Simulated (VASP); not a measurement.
# What PBE and r²SCAN cost for FeSi16

The system is a supercell of composition FeSi16. A run at the r²SCAN-D3(BJ) level (17 atoms, 2×2×2 k mesh) took 36 min in VASP, with 1 MPI rank on an AMD EPYC (Zen 5).

Starting cell: 17 atoms, edges of 7.679 Å, angles of 60°, 18.84 Å³ per atom. Relaxation of the atoms, computed with VASP 6.6.1. Further output: populations. Settings: plane waves to 520 eV with PAW (Fe, Si); a 2×2×2 k mesh; spin-polarised. PBE took 17 min with 4 MPI ranks on an AMD EPYC 7R13 (Zen 3). Result: no gap, net moment 2.21 μB.

Cell: 17 atoms, edges of 7.679 Å, angles of 60°, 18.84 Å³ per atom. Its atoms' positions may differ from those above. Single point with forces, stress, populations and fields on a grid, run with VASP 6.6.1. Settings: plane waves to 520 eV with PAW (Fe, Si); a 2×2×2 k mesh; spin-polarised. r²SCAN-D3(BJ) took 36 min with 1 MPI rank on an AMD EPYC (Zen 5). Result: no gap, pressure 0.0 GPa, largest force 0.034 eV/Å, net moment 2.25 μB.

The time of r²SCAN-D3(BJ) includes a first step with PBE, which took 10 min.

Each step of the r²SCAN-D3(BJ) run was launched with `mpirun -np 1 vasp_std > vasp.out`.

Each time is the wall time of a single run on a host shared with other jobs, which makes it rough. The 2×2×2 mesh is coarse, and a denser one would cost more. Results belong to these settings; their convergence is not shown here.
